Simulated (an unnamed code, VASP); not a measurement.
# How long does r²SCAN take for Ge6H2S2?

The system is a slab of composition Ge6H2S2. A relaxation of the atoms at the r²SCAN level (10 atoms, 9×9×1 k mesh) took 7.4 min in the unnamed code, on 2 threads of an Intel Xeon 6975P-C (Granite Rapids).

Starting cell: 10 atoms, edges of 4.013, 4.013 and 26.252 Å, angles of 90°, 90° and 120°. Relaxation of the atoms, computed with the unnamed code. Further output: fields on a grid. Settings: plane waves to 500 eV with PAW; a 9×9×1 k mesh; no spin polarisation. r²SCAN took 7.4 min on 2 threads of an Intel Xeon 6975P-C (Granite Rapids). Result: gap 0.44 eV.

Another structure of this composition: 10 atoms, edges of 4.074, 4.074 and 26.365 Å, angles of 90°, 90° and 120°. Single point with forces and stress, run with VASP 6.6.1. Settings: plane waves to 410 eV with PAW (Ge_d, H, S); a 9×9×1 k mesh; no spin polarisation; PBE. Result: gap 0.02 eV, largest force 0.049 eV/Å.

The r²SCAN run was launched with `dft run input.yaml --threads 2 --pin off --max-ram 5120MiB --backend cpu --events-out ev --progress --plain --runs-dir out`.

Times are wall-clock times, each measured once on a shared host, where other jobs can slow it. The times of the unnamed code are those of a development build of December 2026. Gaps lie between the cell's highest filled and lowest empty level on the k mesh. Results belong to these settings; their convergence is not shown here.
